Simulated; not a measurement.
# C4H6ClFSi at 3 levels of theory: results, times and hardware

C4H6ClFSi (SMILES F[SiH2]C1C=C(Cl)C1) has 13 atoms, and is taken here as neutral and with spin multiplicity 1. A run at the CCSD(T)/def2-SVP level (136 basis functions) took 18 s, on 4 threads of an Intel Xeon Platinum 8175M (Skylake). Every run below took under a minute.

Neighbour distances include: C–Cl 1.71 Å, Si–F 1.63 Å, Si–C 1.87 Å, C–C 1.34 to 1.57 Å. Single points, run with an electronic-structure code. Each run used 4 threads of an Intel Xeon Platinum 8175M (Skylake).

| Method | Basis | Energy (hartree) | Correlation energy (hartree) | Wall time | Notes |
| --- | --- | --- | --- | --- | --- |
| MP2 | def2-TZVPP (323 functions) | −1004.17847 | −1.20874 | 13 s | 15 frozen orbitals |
| CCSD(T) | def2-SVP (136 functions) | −1003.44501 | −1.04125 | 18 s | 15 frozen orbitals |

No ratio is drawn from the two times, since the runs differ in settings.

Another geometry was used too. Neighbour distances include: C–Cl 1.71 Å, Si–F 1.61 Å, Si–C 1.90 Å, C–C 1.33 to 1.56 Å. Single point, computed with an electronic-structure code. Settings: def2-SVP (136 functions); no search from other starts. r²SCAN-D4 took 2.2 s on 4 threads of an Intel Xeon Platinum 8175M (Skylake). Result: energy −1004.95287 hartree.

The CCSD(T)/def2-SVP run was launched with `dft run input.yaml --threads 4 --pin off --max-ram 7830MiB --events-out events.jsonl --progress --plain --runs-dir runs`.

Each time is the wall time of a single run on a host shared with other jobs, which makes it rough. The times of the program are those of a development build of December 2026. Unless noted, its times include a search for a lower state from other starts. The results hold for the settings shown, and need not be converged.
